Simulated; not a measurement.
What PBE and HSE06 cost for Al48N47Se

The system is a supercell of composition Al48N47Se with a charge of −1 per cell. A run at the HSE06 level (96 atoms, 1×1×1 shifted k mesh) took 2.4 min, on 8 threads of an Intel Xeon Platinum 8259CL (Cascade Lake), building on an earlier run.

Cell: 96 atoms, edges of 10.842, 10.842 and 10.035 Å, angles of 90°, 90° and 120°, 10.64 Å³ per atom. Single points with forces, run with an electronic-structure code. Settings: no spin polarisation. Hardware for each run: 8 threads of an Intel Xeon Platinum 8259CL (Cascade Lake).

Method  Basis                         k mesh         Gap (eV)  Largest force (eV/Å)  Wall time  Notes
PBE     PAW (an earlier set), 420 eV  2×2×2 shifted  0.93      0.136                 37 s       started from an earlier run; also populations and analysis of states
r²SCAN  PAW (an earlier set), 500 eV  1×1×1 shifted  1.52      0.182                 15 s
HSE06   PAW (an earlier set), 420 eV  1×1×1 shifted  2.01      0.195                 2.4 min    started from an earlier run; also populations and analysis of states

No ratio to PBE is drawn for r²SCAN or HSE06, since the runs differ in settings.

The HSE06 run was launched with:
    dft run input.yaml --threads 8 --pin off --max-ram 19783MiB --backend cpu --events-out ev --progress --plain --runs-dir out

Times are wall-clock times, each measured once on a shared host, where other jobs can slow it. The program was a development build of December 2026, and later builds may differ in speed. Gaps lie between the cell's highest filled and lowest empty level on the k mesh. Results belong to these settings; their convergence is not shown here.
